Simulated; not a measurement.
# CH4Cl4HfO: results and run times by method

CH4Cl4HfO has 11 atoms, and is taken here as neutral and with spin multiplicity 1. A run at the CCSD(T)/def2-TZVPP level took 10 s, on one NVIDIA H100 GPU and 2 threads of an AMD EPYC 7R13 (Zen 3). Every run below took under a minute.

Neighbour distances include: Hf–Cl 2.34 to 2.83 Å, Hf–O 1.99 Å, C–O 1.41 Å, Hf–H 2.49 Å. The geometry comes from a search for a transition state. Single points, computed with an electronic-structure code. Settings: def2-TZVPP; core potential.

| Method | Energy (hartree) | Dipole (D) | Wall time | Hardware | Notes |
| --- | --- | --- | --- | --- | --- |
| LDA | −1998.01121 | 3.60 | 6.1 s | 8 threads, Intel Xeon at 2.5 GHz (Skylake/Cascade Lake) | also forces |
| PBE-D4 | −2004.12423 | 3.52 | 7.1 s | 8 threads, Intel Xeon at 2.5 GHz (Skylake/Cascade Lake) | also forces |
| B97M-V | −2004.49431 | 3.55 | 24 s | 8 threads, Intel Xeon at 2.5 GHz (Skylake/Cascade Lake) | also forces |
| r²SCAN-D4 | −2004.83096 | 3.63 | 13 s | 8 threads, Intel Xeon at 2.5 GHz (Skylake/Cascade Lake) | also forces |
| B3LYP-D4 | −2005.07646 | 3.58 | 16 s | 8 threads, Intel Xeon at 2.5 GHz (Skylake/Cascade Lake) | also forces |
| PBE0-D4 | −2004.24130 | 3.60 | 16 s | 8 threads, Intel Xeon at 2.5 GHz (Skylake/Cascade Lake) | also forces |
| ωB97M-V | −2004.76532 | 3.61 | 34 s | 8 threads, Intel Xeon at 2.5 GHz (Skylake/Cascade Lake) | also forces |
| PBE-QIDH | −2003.80824 | – | 19 s | 8 threads, Intel Xeon at 2.5 GHz (Skylake/Cascade Lake) |  |
| MP2 | −2002.47089 | – | 14 s | 8 threads, Intel Xeon at 2.5 GHz (Skylake/Cascade Lake) |  |
| CCSD(T) | −2002.60309 | – | 10 s | 1 × NVIDIA H100 + 2 threads, AMD EPYC 7R13 (Zen 3) |  |

On like hardware and at like settings, r²SCAN-D4 took about 1.8 times as long as PBE-D4, and ωB97M-V about 4.8 times. No ratio to PBE-D4 is drawn for PBE-QIDH, MP2 or CCSD(T), since the runs differ in hardware or settings.

The MP2 run was launched with `dft run input.yaml --threads 8 --pin off --max-ram 18432MiB --backend cpu --events-out ev --progress --plain --runs-dir out`.

Times are wall-clock times, each measured once on a shared host, where other jobs can slow it. Other jobs may have used the GPU too. The times of the program are those of a development build of December 2026. Unless noted, its times include a search for a lower state from other starts. The results hold for the settings shown, and need not be converged.
